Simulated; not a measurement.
# K6Y2Nb8O24 at 2 levels of theory: results, times and hardware

The system is a supercell of composition K6Y2Nb8O24. A run at the HSE06 level (40 atoms, 1×1×1 shifted k mesh) needed 14 s, on one NVIDIA GB200 GPU and 8 threads of an Arm Neoverse V2. Every run below took under a minute.

Cell: 40 atoms, edges of 7.973 Å, angles of 90°, 12.67 Å³ per atom. Single points with forces, populations and analysis of states, computed with an electronic-structure code. Settings: a 1×1×1 shifted k mesh; spin-polarised; symmetry off. Each one ran with one NVIDIA GB200 GPU and 8 threads of an Arm Neoverse V2.
- r²SCAN (plane waves to 500 eV with PAW): 7.8 s; gap 0.14 eV, largest force 0.179 eV/Å, net moment 4.00 μB
- HSE06 (plane waves to 420 eV with PAW): 14 s; gap 0.76 eV, largest force 0.205 eV/Å, net moment 4.00 μB

No ratio is drawn from the two times, since the runs differ in settings. At one k point in this cell, the results of HSE06 may be off.

The HSE06 run was launched with `dft run in.yaml --threads 8 --pin off --max-ram 118750MiB --runs-dir r --events-out ev --progress --plain --backend cuda --devices 0, --max-vram 170GiB`.

Times are wall-clock times, each measured once on a host shared with other jobs, which makes it rough. Other jobs may have used the GPU too. The times of the program are those of a development build of December 2026. With spin, its times can include a search for a lower state. Gaps lie between the cell's highest filled and lowest empty level on the k mesh. The 1×1×1 mesh is coarse, and a denser one would cost more. The results hold for the settings shown, and need not be converged.
